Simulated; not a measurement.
Timings for C4H7F2N: r²SCAN, CCSD(T) and more

C4H7F2N (SMILES CC(N)=CC(F)F) has 14 atoms, and is taken here as neutral and with spin multiplicity 1. A run at the CCSD(T)/def2-SVP level (133 basis functions) finished in 48 s, on 2 threads of an Arm Neoverse V1.

Neighbour distances include: C–F 1.37 Å, C–N 1.38 Å, C–C 1.35 to 1.51 Å, N–H 1.01 Å. Single points, run with an electronic-structure code. Hardware for each run: 2 threads of an Arm Neoverse V1.

Method   Basis                       Energy (hartree)  Correlation energy (hartree)  Wall time  Notes
MP2      def2-TZVPP (315 functions)  −410.39896        −1.36879                      13 s       7 frozen orbitals
CCSD(T)  def2-SVP (133 functions)    −409.70471        −1.16180                      48 s       7 frozen orbitals

No cost ratio is given, since the runs differ in settings.

Another geometry was used too. Neighbour distances include: C–F 1.36 to 1.37 Å, C–N 1.37 Å, C–C 1.34 to 1.50 Å, N–H 1.01 Å. Single point, run with an electronic-structure code. Settings: def2-SVP (133 functions); no search from other starts. r²SCAN-D4 took 2.9 s on 2 threads of an Arm Neoverse V1. Result: energy −410.54232 hartree, HOMO–LUMO gap 5.07 eV.

The CCSD(T)/def2-SVP run was launched with:
    dft run input.yaml --threads 2 --pin off --max-ram 5220MiB --events-out events.jsonl --progress --plain --runs-dir runs

Each time is the wall time of a single run on a shared host, where other jobs can slow it. The program was a development build of December 2026, and later builds may differ in speed. Unless noted, its times include a search for a lower state from other starts. The results hold for the settings shown, and need not be converged.
